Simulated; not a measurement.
What PBEsol and HSE06 cost for Mg32PTe31

The system is a supercell of composition Mg32PTe31 with a charge of +1 per cell. A run at the HSE06 level (64 atoms, 1×1×1 shifted k mesh) took 4.5 min, on one NVIDIA GB300 GPU and 8 threads of an Arm Neoverse V2.

Cell: 64 atoms, edges of 12.878 Å, angles of 90°, 33.37 Å³ per atom. Single point with forces, populations and analysis of states, run with an electronic-structure code. Settings: plane waves to 420 eV with PAW; a 1×1×1 shifted k mesh; spin-polarised; symmetry off. HSE06 took 4.5 min on one NVIDIA GB300 GPU and 8 threads of an Arm Neoverse V2. Result: largest force 0.453 eV/Å.

At one k point in this cell, the results of HSE06 may be off.

Starting cell: 64 atoms, edges of 12.878 Å, angles of 90°, 33.37 Å³ per atom. Its atoms' positions may differ from those above. Relaxation of the atoms, run with an electronic-structure code. Further output: populations. Settings: plane waves to 420 eV with PAW; a 1×1×1 shifted k mesh; spin-polarised; symmetry off. PBEsol took 17 s on one NVIDIA GB300 GPU and 8 threads of an Arm Neoverse V2. Result: gap 0.09 eV, net moment 1.96 μB.

The HSE06 run was launched with:
    dft run in.yaml --threads 8 --pin off --max-ram 118750MiB --runs-dir r --events-out ev --progress --plain --backend cuda --devices 0,

Each time is the wall time of a single run on a host shared with other jobs, which makes it rough. Other jobs may have used the GPU too. The program was a development build of December 2026, and later builds may differ in speed. With spin, its times can include a search for a lower state. Gaps lie between the cell's highest filled and lowest empty level on the k mesh. The results hold for the settings shown, and need not be converged.
